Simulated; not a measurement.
Timings for C3H5NS: BLYP, CCSD(T) and more

C3H5NS (SMILES CSC1C=N1) has 10 atoms, and is taken here as neutral and with spin multiplicity 1. A run at the CCSD(T)/def2-TZVPP level (236 basis functions) finished in 50 s, on 4 threads of an Intel Xeon Platinum 8488C (Sapphire Rapids).

Neighbour distances: C–S 1.77 to 1.80 Å, C–N 1.25 to 1.53 Å, C–C 1.44 Å, C–H 1.08 to 1.09 Å. Single points, computed with an electronic-structure code. Each one ran with 4 threads of an Intel Xeon Platinum 8488C (Sapphire Rapids).

Method      Basis                       Energy (hartree)  Correlation energy (hartree)  HOMO–LUMO gap (eV)  Dipole (D)  Wall time  Notes
BLYP-D4     def2-TZVPP (236 functions)  −570.21208        –                             3.35                –           1.1 s
revPBE-D4   def2-TZVPP (236 functions)  −570.17584        –                             3.41                –           1.1 s
B97M-V      def2-TZVPP (236 functions)  −570.15928        –                             4.02                –           3.9 s
r²SCAN-D4   def2-TZVPP (236 functions)  −570.13794        –                             3.80                1.23        2.4 s      also forces
HSE06-D4    def2-TZVPP (236 functions)  −569.91021        –                             4.93                –           1.9 s
PBE0-D4     def2-TZVPP (236 functions)  −569.92767        –                             5.72                –           1.6 s
r²SCANh-D4  def2-TZVPP (236 functions)  −570.12671        –                             4.68                –           2.5 s
B2PLYP      def2-TZVPP (236 functions)  −569.98843        –                             –                   –           3.2 s      9 frozen orbitals
MP2         def2-QZVPP (448 functions)  −569.42811        −0.92724                      –                   –           15 s       9 frozen orbitals
RPA@PBE     def2-TZVPP (236 functions)  −569.83158        −1.40108                      –                   –           2.9 s      9 frozen orbitals
CCSD(T)     def2-TZVPP (236 functions)  −569.42730        −0.94556                      –                   –           50 s       9 frozen orbitals

At the same numerical settings on the same kind of machine, B2PLYP/def2-TZVPP took about 2.7 times as long as BLYP-D4/def2-TZVPP, RPA@PBE/def2-TZVPP about 2.5 times and CCSD(T)/def2-TZVPP about 43 times. No ratio to BLYP-D4/def2-TZVPP is drawn for r²SCAN-D4/def2-TZVPP or MP2/def2-QZVPP, since the runs differ in settings.

The CCSD(T)/def2-TZVPP run was launched with:
    dft run in.yaml --threads 4 --pin off --events-out ev --progress --plain --max-ram 10444MiB

Each time is the wall time of a single run on a host shared with other jobs, which makes it rough. The program was a development build of December 2026, and later builds may differ in speed. Unless noted, its times include a search for a lower state from other starts. Results belong to these settings; their convergence is not shown here.
